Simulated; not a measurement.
How long does CCSDT(Q) take for CHGeP?

CHGeP has 4 atoms, and is taken here as neutral and with spin multiplicity 3, which need not be its ground state. A run at the CCSDT(Q)/cc-pVDZ level (64 basis functions) finished in 4.9 min, on 1 thread of an Arm Neoverse N1.

Neighbour distances: Ge–C 1.83 Å, C–P 1.57 Å, Ge–H 1.54 Å. Single points, computed with an electronic-structure code. Settings: cc-pVDZ (64 functions); unrestricted. Each one ran with 1 thread of an Arm Neoverse N1.

Method    Energy (hartree)  Correlation energy (hartree)  Wall time  Notes
PBE       −2456.38888       –                             4.3 s
r²SCAN    −2456.85188       –                             11 s
HF        −2454.43253       –                             10 s
B3LYP     −2456.96948       –                             6.5 s
HSE06     −2456.46025       –                             7.0 s
PBE0      −2456.46775       –                             6.5 s
B2PLYP    −2456.31842       –                             9.5 s      20 frozen orbitals
MP2       −2454.71177       −0.27924                      9.0 s      15 frozen orbitals; also forces
RPA@PBE   −2454.88847       −0.51353                      7.5 s      20 frozen orbitals
CCSD(T)   −2454.76092       −0.32839                      21 s       20 frozen orbitals
CCSDT(Q)  −2454.76542       −0.33289                      4.9 min    20 frozen orbitals

No ratio to PBE is drawn for the higher levels, because of different settings or searches for a lower state. ⟨S²⟩ of the unrestricted determinant reaches 2.59, against 2.00 for a pure spin state. CCSDT(Q) lies 4.50 millihartree below CCSD(T). The T1 diagnostic reaches 0.072, so coupled cluster is less dependable here than usual. A busy host probably lengthened the run of HF.

The CCSDT(Q) run was launched with:
    dft run in.yaml --threads 1 --pin off --events-out ev --progress --plain --max-ram 2393MiB

Each time is the wall time of a single run on a host shared with other jobs, which makes it rough. The times of the program are those of a development build of December 2026. Unless noted, its times include a search for a lower state from other starts. The results hold for the settings shown, and need not be converged.
